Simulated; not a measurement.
SnGe15 at 2 levels of theory: results, times and hardware

The system is a periodic cell of composition SnGe15. A run at the r²SCAN level (64 atoms, 2×2×2 k mesh) needed 2.3 min, on 16 threads of an Intel Xeon at 2.5 GHz (Skylake/Cascade Lake).

Cell: 64 atoms, space group Cm, edges of 11.365 Å, angles of 90°, 22.94 Å³ per atom. Single point with analysis of states, run with an electronic-structure code. Settings: plane waves to 500 eV with PAW; a 2×2×2 k mesh; no spin polarisation. r²SCAN took 2.3 min on 16 threads of an Intel Xeon at 2.5 GHz (Skylake/Cascade Lake). Result: gap 0.28 eV.

Starting cell: 64 atoms, space group P1, edges of 11.316 Å, angles of 90°, 22.64 Å³ per atom. Relaxation of cell and atoms, run with an electronic-structure code. Settings: plane waves to 420 eV with PAW; a 2×2×2 k mesh; no spin polarisation. LDA took 10 min on 16 threads of an Arm Neoverse N1. Result: relaxed volume 22.91 Å³/atom, gap 0.04 eV.

The r²SCAN run was launched with:
    dft run input.yaml --threads 16 --pin off --max-ram 40960MiB --backend cpu --events-out ev --progress --plain --runs-dir out

Times are wall-clock times, each measured once on a host shared with other jobs, which makes it rough. The program was a development build of December 2026, and later builds may differ in speed. Gaps are read on the k mesh, which can miss the band edges. The results hold for the settings shown, and need not be converged.
